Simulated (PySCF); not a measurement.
# How long does PBE0 take for C6H9Cl?

C6H9Cl (SMILES ClC1C=CCCC1) has 16 atoms, and is taken here as neutral and with spin multiplicity 1. An NMR calculation at the PBE0/pcSseg-1 level (171 basis functions) took 24 s in PySCF, on 1 thread of an Intel Xeon Platinum 8488C (Sapphire Rapids). Every run below took under a minute.

Neighbour distances: C–Cl 1.81 Å, C–C 1.32 to 1.53 Å, C–H 1.08 to 1.10 Å. NMR calculations, run with PySCF 2.14.0 (with in-house routines). Settings: pcSseg-1 (171 functions); density fitting. Each one ran with 1 thread of an Intel Xeon Platinum 8488C (Sapphire Rapids).

| Method | Mean C shielding (ppm) | Mean H shielding (ppm) | HOMO–LUMO gap (eV) | Wall time | Notes |
| --- | --- | --- | --- | --- | --- |
| PBE | 111.7 | 28.37 | 4.99 | 34 s |  |
| PBE0 | 117.0 | 28.52 | 7.17 | 24 s | also field gradients |

No cost ratio is given, since the runs differ in settings.

Times are wall-clock times, each measured once on a host shared with other jobs, which makes it rough. The results hold for the settings shown, and need not be converged.
